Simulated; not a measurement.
# Mg16Si16P32H: results and run times by method

The system is a supercell of composition Mg16Si16P32H with a charge of +1 per cell. A run at the HSE06 level (65 atoms, 1×1×1 shifted k mesh) took 24 s, on one NVIDIA GB300 GPU and 8 threads of an Arm Neoverse V2. Every run below took under five minutes.

Cell: 65 atoms, edges of 11.466, 11.466 and 10.082 Å, angles of 90°, 20.39 Å³ per atom. Single point with forces, populations and analysis of states, computed with an electronic-structure code. Settings: plane waves to 420 eV with PAW; a 1×1×1 shifted k mesh; no spin polarisation; symmetry off. HSE06 took 24 s on one NVIDIA GB300 GPU and 8 threads of an Arm Neoverse V2. Result: gap 2.57 eV, largest force 0.438 eV/Å.

Starting cell: 65 atoms, edges of 11.466, 11.466 and 10.082 Å, angles of 90°, 20.39 Å³ per atom. Its atoms' positions may differ from those above. Relaxation of the atoms, run with an electronic-structure code. Further output: populations. Settings: plane waves to 420 eV with PAW; a 1×1×1 shifted k mesh; no spin polarisation; symmetry off. PBEsol took 2.8 min on 7 threads of an Arm Neoverse V2. Result: gap 1.84 eV.

The HSE06 run was launched with `dft run in.yaml --threads 8 --pin off --max-ram 118750MiB --runs-dir r --events-out ev --progress --plain --backend cuda --devices 0,`.

Each time is the wall time of a single run on a host shared with other jobs, which makes it rough. Other jobs may have used the GPU too. The times of the program are those of a development build of December 2026. Gaps lie between the cell's highest filled and lowest empty level on the k mesh. Results belong to these settings; their convergence is not shown here.
